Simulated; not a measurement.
# CH3BF2: results and run times by method

CH3BF2 has 7 atoms, and is taken here as neutral and with spin multiplicity 1. A run at the CCSD(T)/def2-TZVPP level (166 basis functions) took 54 s, on 2 threads of an Arm Neoverse V1. Every run below took under a minute.

Neighbour distances include: C–F 1.65 Å, B–F 1.43 Å, B–C 1.43 Å, F–H 1.01 Å. Single points, computed with an electronic-structure code. Settings: def2-TZVPP (166 functions). Each one ran with 2 threads of an Arm Neoverse V1.

| Method | Energy (hartree) | Correlation energy (hartree) | HOMO–LUMO gap (eV) | Wall time | Notes |
| --- | --- | --- | --- | --- | --- |
| PBE-D4 | −264.20049 | – | – | 1.8 s |  |
| r²SCAN-D4 | −264.35733 | – | – | 4.0 s |  |
| B3LYP-D4 | −264.49623 | – | – | 2.4 s |  |
| PBE0-D4 | −264.20476 | – | 5.61 | 2.2 s |  |
| ωB97M-V | −264.39941 | – | – | 8.0 s |  |
| CCSD(T) | −264.02593 | −0.82745 | – | 54 s | 4 frozen orbitals |

With matching settings and hardware, r²SCAN-D4 took about 2.2 times as long as PBE-D4, ωB97M-V about 4.6 times and CCSD(T) about 30 times.

The CCSD(T) run was launched with `dft run in.yaml --threads 2 --pin off --events-out ev --progress --plain --max-ram 4352MiB`.

Each time is the wall time of a single run on a host shared with other jobs, which makes it rough. The program was a development build of December 2026, and later builds may differ in speed. Unless noted, its times include a search for a lower state from other starts. The results hold for the settings shown, and need not be converged.
